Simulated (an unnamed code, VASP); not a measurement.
Timings for LaPt2In: PBE and PBE0

The system is a crystal of composition LaPt2In. A run at the PBE0 level (8 atoms, 3×3×1 k mesh) took 66 min in VASP, with 1 MPI rank on an AMD EPYC 7R13 (Zen 3).

Starting cell: 8 atoms, space group P6_3/mmc, edges of 4.754, 4.754 and 9.574 Å, angles of 90°, 90° and 60°, 23.42 Å³ per atom. Relaxation of cell and atoms, run with the unnamed code. Further output: DOS, Bader charges, populations and fields on a grid. Settings: plane waves to 420 eV with PAW; an 8×8×4 k mesh; no spin polarisation; started from an earlier run; PBE. Result: relaxed volume 22.37 Å³/atom, no gap.

The cell is the same as at the start above. Single point with forces and stress, run with VASP 6.6.1. Settings: plane waves to 400 eV with PAW (In_d, La, Pt); a 3×3×1 k mesh; no spin polarisation. PBE0 took 66 min with 1 MPI rank on an AMD EPYC 7R13 (Zen 3). Result: no gap, pressure −5.8 GPa, largest force 0.169 eV/Å.

The time of PBE0 includes a first step with PBE, which took 52 s.

Each step of the PBE0 run was launched with:
    mpirun -np 1 vasp_std > vasp.out

Times are wall-clock times, each measured once on a host shared with other jobs, which makes it rough. The unnamed code was a development build of December 2026. The 3×3×1 mesh is coarse, and a denser one would cost more. The results hold for the settings shown, and need not be converged.
